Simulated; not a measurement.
C2H9AsSi: results and run times by method

C2H9AsSi (SMILES CC[AsH][SiH3]) has 13 atoms, and is taken here as neutral and with spin multiplicity 1. A run at the CCSD(T)/def2-TZVPP level (278 basis functions) took 4.2 min, on 4 threads of an Arm Neoverse V2. Every run below took under five minutes.

Neighbour distances include: Si–As 2.36 Å, C–As 1.99 Å, C–C 1.52 Å, As–H 1.53 Å. Single points, run with an electronic-structure code. Each one ran with 4 threads of an Arm Neoverse V2.

Method     Basis                       Energy (hartree)  Correlation energy (hartree)  HOMO–LUMO gap (eV)  Dipole (D)  Wall time  Notes
LDA        def2-TZVPP (278 functions)  −2601.78255       –                             5.14                –           1.4 s
BLYP-D4    def2-TZVPP (278 functions)  −2607.03770       –                             5.21                –           2.2 s
B97M-V     def2-TZVPP (278 functions)  −2606.54886       –                             5.68                –           11 s
r²SCAN-D4  def2-TZVPP (278 functions)  −2606.94661       –                             5.77                1.20        6.0 s      also forces
HSE06-D4   def2-TZVPP (278 functions)  −2606.53373       –                             6.32                –           3.9 s
PBE0-D4    def2-TZVPP (278 functions)  −2606.54493       –                             7.08                –           3.8 s
ωB97X-V    def2-TZVPP (278 functions)  −2606.75982       –                             11.23               –           9.0 s
PBE-QIDH   def2-TZVPP (278 functions)  −2606.11981       –                             –                   –           7.0 s      16 frozen orbitals
MP2        def2-QZVPP (543 functions)  −2605.28149       −1.07669                      –                   –           30 s       16 frozen orbitals
RPA@PBE    def2-TZVPP (278 functions)  −2605.39416       −1.30627                      –                   –           6.0 s      16 frozen orbitals
CCSD(T)    def2-TZVPP (278 functions)  −2604.99367       −0.84681                      –                   –           4.2 min    16 frozen orbitals

At the same numerical settings on the same kind of machine, PBE-QIDH/def2-TZVPP took about 5.0 times as long as LDA/def2-TZVPP, RPA@PBE/def2-TZVPP about 4.3 times and CCSD(T)/def2-TZVPP about 180 times. No ratio to LDA/def2-TZVPP is drawn for r²SCAN-D4/def2-TZVPP or MP2/def2-QZVPP, since the runs differ in settings.

The CCSD(T)/def2-TZVPP run was launched with:
    dft run in.yaml --threads 4 --pin off --events-out ev --progress --plain --max-ram 10444MiB

Times are wall-clock times, each measured once on a host shared with other jobs, which makes it rough. The times of the program are those of a development build of December 2026. Unless noted, its times include a search for a lower state from other starts. Results belong to these settings; their convergence is not shown here.
